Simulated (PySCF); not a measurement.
# C3N3Yb: results and run times by method

C3N3Yb has 7 atoms, and is taken here as neutral and with spin multiplicity 1. A run at the PBE0 level (117 basis functions) took 9.5 s in PySCF, on 2 threads of an AMD EPYC 7R43 (Zen 3), building on an earlier run. Every run below took under a minute.

Neighbour distances: Yb–N 2.16 Å, C–N 1.19 Å. Single points with forces, run with PySCF 2.14.0. Settings: Yb lcecp-1-SVP with ECP59, N def2-SVP, C def2-SVP (117 functions); density fitting; 13 f electrons in the core, outside the multiplicity; started from an earlier run. Hardware for each run: 2 threads of an AMD EPYC 7R43 (Zen 3).
- M06-L: 15 s; energy −317.75969 hartree, HOMO–LUMO gap 4.11 eV
- PBE0: 9.5 s; energy −317.44268 hartree, HOMO–LUMO gap 5.33 eV
- TPSSh: 12 s; energy −317.79124 hartree, HOMO–LUMO gap 4.29 eV
- ωB97X: 12 s; energy −317.71354 hartree, HOMO–LUMO gap 10.10 eV

No ratio to M06-L is drawn for PBE0, TPSSh or ωB97X, because of a start from an earlier run.

The PBE0 run was launched with `OMP_NUM_THREADS=2 python run.py`.

Times are wall-clock times, each measured once on a shared host, where other jobs can slow it. Results belong to these settings; their convergence is not shown here.
